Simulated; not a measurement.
# Timings for C12H16S2Ta: PBE, RPA@PBE and more

C12H16S2Ta has 31 atoms, and is taken here as neutral and with spin multiplicity 2. A run at the RPA@PBE/def2-TZVP level (582 basis functions) took 9.0 s, on one NVIDIA H100 GPU and 2 threads of an AMD EPYC 7R13 (Zen 3), building on an earlier run.

Neighbour distances include: Ta–S 2.47 Å, Ta–C 2.40 to 2.49 Å, C–S 1.83 Å, C–C 1.42 to 1.44 Å. Single points, run with an electronic-structure code. Settings: def2-TZVP (582 functions); unrestricted; no search from other starts; core potential; started from an earlier run. Each run used one NVIDIA H100 GPU and 2 threads of an AMD EPYC 7R13 (Zen 3).

| Method | Energy (hartree) | Correlation energy (hartree) | Dipole (D) | Wall time | Notes |
| --- | --- | --- | --- | --- | --- |
| PBE-D4 | −1319.71866 | – | 3.80 | 6.5 s | density fitting; also forces |
| r²SCAN-D4 | −1320.32630 | – | – | 7.5 s | density fitting |
| PBE0-D4 | −1319.79450 | – | – | 7.5 s | density fitting |
| ωB97M-V | −1320.27714 | – | – | 17 s | density fitting |
| MP2 | −1318.12535 | −2.70059 | – | 8.5 s | 22 frozen orbitals |
| RPA@PBE | −1319.46349 | −4.20937 | – | 9.0 s | 22 frozen orbitals |

No ratio to PBE-D4 is drawn for the higher levels, since the runs differ in settings.

The RPA@PBE run was launched with `dft run in.yaml --threads 2 --pin off --events-out ev --progress --plain --max-ram 22528MiB --backend cuda --devices 0, --max-vram 18GiB`.

Times are wall-clock times, each measured once on a shared host, where other jobs can slow it. Other jobs may have used the GPU too. The program was a development build of December 2026, and later builds may differ in speed. Results belong to these settings; their convergence is not shown here.
